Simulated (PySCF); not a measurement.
How long does PBE0 take for C4H14Si4?

C4H14Si4 (SMILES CC#C[SiH](C)[SiH]([SiH3])[SiH3]) has 22 atoms, and is taken here as neutral and with spin multiplicity 1. An NMR calculation at the PBE0/pcSseg-1 level (234 basis functions) finished in 2.0 min in PySCF, on 1 thread of an Arm Neoverse N1. Every run below took under five minutes.

Neighbour distances include: Si–Si 2.34 to 2.35 Å, Si–C 1.83 to 1.88 Å, C–C 1.22 to 1.45 Å, Si–H 1.50 Å. NMR calculations, run with PySCF 2.14.0 (with in-house routines). Settings: pcSseg-1 (234 functions); density fitting. Each one ran with 1 thread of an Arm Neoverse N1.

Method    Mean C shielding (ppm)  Mean H shielding (ppm)  HOMO–LUMO gap (eV)  Wall time  Notes
PBE0      133.4                   28.63                   7.00                2.0 min    also field gradients and fields on a grid
mPW1PW91  132.7                   28.70                   7.03                96 s

No ratio is drawn from the two times, since the runs differ in settings.

Times are wall-clock times, each measured once on a host shared with other jobs, which makes it rough. The results hold for the settings shown, and need not be converged.
